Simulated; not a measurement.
Zn16SO15 at 3 levels of theory: results, times and hardware

The system is a supercell of composition Zn16SO15 with a charge of +1 per cell. A run at the HSE06 level (32 atoms, 1×1×1 shifted k mesh) finished in 4.5 min, on 8 threads of an Intel Xeon at 2.5 GHz (Skylake/Cascade Lake), building on an earlier run.

Cell: 32 atoms, edges of 6.560, 6.560 and 10.588 Å, angles of 90°, 90° and 120°, 12.33 Å³ per atom. Single points with forces, computed with an electronic-structure code. Settings: a 1×1×1 shifted k mesh; spin-polarised; total moment held. Each one ran with 8 threads of an Intel Xeon at 2.5 GHz (Skylake/Cascade Lake).

Method  Basis                         Gap (eV)  Largest force (eV/Å)  Net moment (μB)  Wall time  Notes
PBE     PAW (an earlier set), 550 eV  0.05      0.024                 1.00             19 s
r²SCAN  PAW (an earlier set), 500 eV  0.10      0.122                 1.00             26 s
HSE06   PAW (an earlier set), 420 eV  0.75      0.567                 1.00             4.5 min    started from an earlier run; also populations, field gradients and analysis of states

No ratio to PBE is drawn for r²SCAN or HSE06, since the runs differ in settings. At one k point in this cell, the results of HSE06 may be off.

The HSE06 run was launched with:
    dft run input.yaml --threads 8 --pin off --max-ram 19783MiB --backend cpu --events-out ev --progress --plain --runs-dir out

Each time is the wall time of a single run on a shared host, where other jobs can slow it. The program was a development build of December 2026, and later builds may differ in speed. With spin, its times can include a search for a lower state. Gaps lie between the cell's highest filled and lowest empty level on the k mesh. The 1×1×1 mesh is coarse, and a denser one would cost more. The results hold for the settings shown, and need not be converged.
